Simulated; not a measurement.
# How long does HSE06 take for Al46SiN48?

The system is a supercell of composition Al46SiN48 with a charge of +1 per cell. A run at the HSE06 level (95 atoms, 1×1×1 shifted k mesh) took 27 s, on one NVIDIA GB200 GPU and 8 threads of an Arm Neoverse V2.

Cell: 95 atoms, edges of 9.341, 10.787 and 9.967 Å, angles of 90°, 10.57 Å³ per atom. Single points with forces, populations and analysis of states, run with an electronic-structure code. Settings: a 1×1×1 shifted k mesh; spin-polarised; symmetry off. Hardware for each run: one NVIDIA GB200 GPU and 8 threads of an Arm Neoverse V2.
- r²SCAN (plane waves to 500 eV with PAW): 5.6 s; gap 0.96 eV, largest force 0.366 eV/Å, net moment 3.00 μB
- HSE06 (plane waves to 420 eV with PAW): 27 s; gap 1.47 eV, largest force 0.651 eV/Å, net moment 3.00 μB

No cost ratio is given, since the runs differ in settings.

The HSE06 run was launched with `dft run in.yaml --threads 8 --pin off --max-ram 118750MiB --runs-dir r --events-out ev --progress --plain --backend cuda --devices 0, --max-vram 170GiB`.

Each time is the wall time of a single run on a shared host, where other jobs can slow it. Other jobs may have used the GPU too. The program was a development build of December 2026, and later builds may differ in speed. With spin, its times can include a search for a lower state. Gaps lie between the cell's highest filled and lowest empty level on the k mesh. The results hold for the settings shown, and need not be converged.
